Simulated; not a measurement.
# Timings for Ca4Se3: PBE, MP2 and more

Ca4Se3 has 7 atoms, and is taken here with a charge of +1 and with spin multiplicity 2. A run at the MP2/def2-SVP level (192 basis functions) needed 26 s, on 4 threads of an Intel Xeon at 2.5 GHz, building on an earlier run. Every run below took under a minute.

Neighbour distances: Ca–Se 2.59 to 2.90 Å, Ca–Ca 3.60 to 3.77 Å. Single points, computed with an electronic-structure code. Settings: def2-SVP (192 functions); unrestricted; no search from other starts; started from an earlier run. Each run used 4 threads of an Intel Xeon at 2.5 GHz.

| Method | Energy (hartree) | Correlation energy (hartree) | Wall time | Notes |
| --- | --- | --- | --- | --- |
| PBE-D4 | −9912.03505 | – | 15 s | also forces |
| r²SCAN-D4 | −9913.86372 | – | 47 s |  |
| PBE0-D4 | −9912.45395 | – | 36 s |  |
| r²SCAN0-D4 | −9913.83456 | – | 50 s |  |
| B2PLYP | −9912.11550 | – | 37 s | 47 frozen orbitals |
| MP2 | −9906.75869 | −1.16260 | 26 s | 47 frozen orbitals |

No ratio to PBE-D4 is drawn for the higher levels, since the runs differ in settings.

The MP2 run was launched with `dft run in.yaml --threads 4 --pin off --events-out ev --progress --plain --max-ram 4787MiB`.

Each time is the wall time of a single run on a host shared with other jobs, which makes it rough. The program was a development build of December 2026, and later builds may differ in speed. Results belong to these settings; their convergence is not shown here.
